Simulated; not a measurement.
The cost of calculations on Cr3O2

Cr3O2 has 5 atoms, and is taken here as neutral and with spin multiplicity 1. A run at the RPA@PBE/def2-TZVP level (197 basis functions) needed 50 s, on 4 threads of an Arm Neoverse V1, building on an earlier run. Every run below took under a minute.

Neighbour distances: Cr–Cr 1.70 to 2.53 Å, Cr–O 1.57 to 1.88 Å. Single points, run with an electronic-structure code. Settings: no search from other starts. Hardware for each run: 4 threads of an Arm Neoverse V1.

Method     Basis                      Energy (hartree)  Correlation energy (hartree)  HOMO–LUMO gap (eV)  Dipole (D)  Wall time  Notes
LDA        def2-TZVP (197 functions)  −3276.25772       –                             0.33                –           2.1 s      started from an earlier run
PBE-D4     def2-TZVP (197 functions)  −3283.15821       –                             0.45                5.13        4.2 s      started from an earlier run; also forces
B97M-V     def2-TZVP (197 functions)  −3283.05437       –                             0.96                –           14 s       started from an earlier run
r²SCAN-D4  def2-TZVP (197 functions)  −3283.75155       –                             0.78                –           9.5 s      started from an earlier run
HF         STO-3G (64 functions)      −3244.28237       –                             9.30                –           4.0 s
BHLYP-D4   def2-TZVP (197 functions)  −3283.41450       –                             4.40                –           29 s       started from an earlier run
PBE0-D4    def2-TZVP (197 functions)  −3282.96676       –                             2.84                –           23 s       started from an earlier run
RPA@PBE    def2-TZVP (197 functions)  −3281.96019       −3.36047                      –                   –           50 s       17 frozen orbitals; started from an earlier run

No ratio to PBE-D4/def2-TZVP is drawn for the higher levels, since the runs differ in settings.

The RPA@PBE/def2-TZVP run was launched with:
    dft run in.yaml --threads 4 --pin off --events-out ev --progress --plain --max-ram 4787MiB

Times are wall-clock times, each measured once on a host shared with other jobs, which makes it rough. The program was a development build of December 2026, and later builds may differ in speed. Results belong to these settings; their convergence is not shown here.
